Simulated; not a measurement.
How long does PBE0 take for CH6BGeNSi?

CH6BGeNSi (SMILES [BH2][GeH2][SiH2]C#N) has 11 atoms, and is taken here as neutral and with spin multiplicity 3, which need not be its ground state. A run at the PBE0/def2-SVPD level (170 basis functions) finished in 19 s, on 2 threads of an AMD EPYC 7R43 (Zen 3). Every run below took under a minute.

Neighbour distances include: Ge–Si 2.42 Å, B–Ge 2.06 Å, Si–C 1.86 Å, C–N 1.16 Å. Single point, computed with an electronic-structure code. Settings: def2-SVPD (170 functions); unrestricted. PBE0 took 19 s on 2 threads of an AMD EPYC 7R43 (Zen 3). Result: energy −2486.66750 hartree.

Another geometry was used too. Neighbour distances include: Ge–Si 2.35 Å, B–Ge 1.99 Å, Si–C 1.87 Å, C–N 1.15 Å. Single point, computed with an electronic-structure code. Settings: def2-SVP (122 functions); unrestricted; no search from other starts. r²SCAN-D4 took 6.3 s on 2 threads of an AMD EPYC 7R43 (Zen 3). Result: energy −2487.08067 hartree.

The PBE0/def2-SVPD run was launched with:
    dft run input.yaml --threads 2 --pin off --max-ram 5220MiB --events-out events.jsonl --progress --plain --runs-dir runs

Times are wall-clock times, each measured once on a host shared with other jobs, which makes it rough. The program was a development build of December 2026, and later builds may differ in speed. Unless noted, its times include a search for a lower state from other starts. The results hold for the settings shown, and need not be converged.
